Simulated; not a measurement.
# What PBE and HSE06 cost for Zn14AsO16

The system is a supercell of composition Zn14AsO16. A run at the HSE06 level (31 atoms, 1×1×1 shifted k mesh) needed 60 s, on 8 threads of an Intel Xeon Platinum 8488C (Sapphire Rapids), building on an earlier run. Every run below took under five minutes.

Cell: 31 atoms, edges of 6.560, 6.560 and 10.588 Å, angles of 90°, 90° and 120°, 12.73 Å³ per atom. Single points with forces, computed with an electronic-structure code. Settings: a 1×1×1 shifted k mesh; spin-polarised; total moment held. Each one ran with 8 threads of an Intel Xeon Platinum 8488C (Sapphire Rapids).
- LDA (plane waves to 420 eV with PAW (an earlier set)): 4.2 s; gap 0.47 eV, largest force 0.494 eV/Å, net moment 1.00 μB
- PBE (plane waves to 550 eV with PAW (an earlier set)): 5.8 s; gap 0.61 eV, largest force 0.013 eV/Å, net moment 1.00 μB
- r²SCAN (plane waves to 500 eV with PAW (an earlier set)): 7.8 s; gap 1.13 eV, largest force 0.602 eV/Å, net moment 1.00 μB
- HSE06 (plane waves to 420 eV with PAW (an earlier set); started from an earlier run; also populations, field gradients and analysis of states): 60 s; gap 2.10 eV, largest force 0.941 eV/Å, net moment 1.00 μB

No ratio to PBE is drawn for r²SCAN or HSE06, since the runs differ in settings. The gap is 1.63 eV wider with HSE06 than with LDA. At one k point in this cell, the results of HSE06 may be off.

The HSE06 run was launched with `dft run input.yaml --threads 8 --pin off --max-ram 19783MiB --backend cpu --events-out ev --progress --plain --runs-dir out`.

Times are wall-clock times, each measured once on a host shared with other jobs, which makes it rough. The program was a development build of December 2026, and later builds may differ in speed. With spin, its times can include a search for a lower state. Gaps lie between the cell's highest filled and lowest empty level on the k mesh. The 1×1×1 mesh is coarse, and a denser one would cost more. The results hold for the settings shown, and need not be converged.
